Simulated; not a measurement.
# What LDA and CCSD(T) cost for TaN2H4OCl

TaN2H4OCl (SMILES [NH]=[Ta]([NH2])([OH])[Cl]) has 9 atoms, and is taken here as neutral and with spin multiplicity 1. A run at the CCSD(T)/def2-TZVPP level (247 basis functions) needed 2.6 min, on 4 threads of an Intel Xeon Platinum 8488C (Sapphire Rapids). Every run below took under five minutes.

Neighbour distances include: Ta–Cl 2.33 Å, Ta–O 1.90 Å, Ta–N 1.76 to 1.97 Å, O–H 0.96 Å. Single points, run with an electronic-structure code. Each one ran with 4 threads of an Intel Xeon Platinum 8488C (Sapphire Rapids).

| Method | Basis | Energy (hartree) | Correlation energy (hartree) | HOMO–LUMO gap (eV) | Dipole (D) | Wall time | Notes |
| --- | --- | --- | --- | --- | --- | --- | --- |
| LDA | def2-TZVPP (247 functions) | −701.64453 | – | 4.95 | – | 1.1 s | core potential |
| revPBE-D4 | def2-TZVPP (247 functions) | −704.61361 | – | 5.03 | – | 1.7 s | core potential |
| B97M-V | def2-TZVPP (247 functions) | −704.51479 | – | 5.52 | – | 6.0 s | core potential |
| r²SCAN-D4 | def2-TZVPP (247 functions) | −704.58216 | – | 5.46 | 2.89 | 3.3 s | core potential; also forces |
| BHLYP-D4 | def2-TZVPP (247 functions) | −704.44966 | – | 9.35 | – | 2.6 s | core potential |
| HSE06-D4 | def2-TZVPP (247 functions) | −704.28712 | – | 6.41 | – | 2.7 s | core potential |
| PBE0-D4 | def2-TZVPP (247 functions) | −704.30488 | – | 7.19 | – | 2.5 s | core potential |
| B2PLYP | def2-TZVPP (247 functions) | −704.30464 | – | – | – | 4.5 s | 8 frozen orbitals; core potential |
| MP2 | x2c-TZVPPall (288 functions) | −16248.57552 | −1.04574 | – | – | 16 s | 42 frozen orbitals |
| RPA@PBE | def2-TZVPP (247 functions) | −704.11837 | −1.91136 | – | – | 5.5 s | 8 frozen orbitals; core potential |
| CCSD(T) | def2-TZVPP (247 functions) | −703.61561 | −1.33087 | – | – | 2.6 min | 8 frozen orbitals; core potential |

At the same numerical settings on the same kind of machine, B2PLYP/def2-TZVPP took about 3.9 times as long as LDA/def2-TZVPP, RPA@PBE/def2-TZVPP about 4.8 times and CCSD(T)/def2-TZVPP about 140 times. No ratio to LDA/def2-TZVPP is drawn for r²SCAN-D4/def2-TZVPP or MP2/x2c-TZVPPall, since the runs differ in settings.

The CCSD(T)/def2-TZVPP run was launched with `dft run in.yaml --threads 4 --pin off --events-out ev --progress --plain --max-ram 10444MiB`.

Each time is the wall time of a single run on a shared host, where other jobs can slow it. The program was a development build of December 2026, and later builds may differ in speed. Unless noted, its times include a search for a lower state from other starts. Results belong to these settings; their convergence is not shown here.
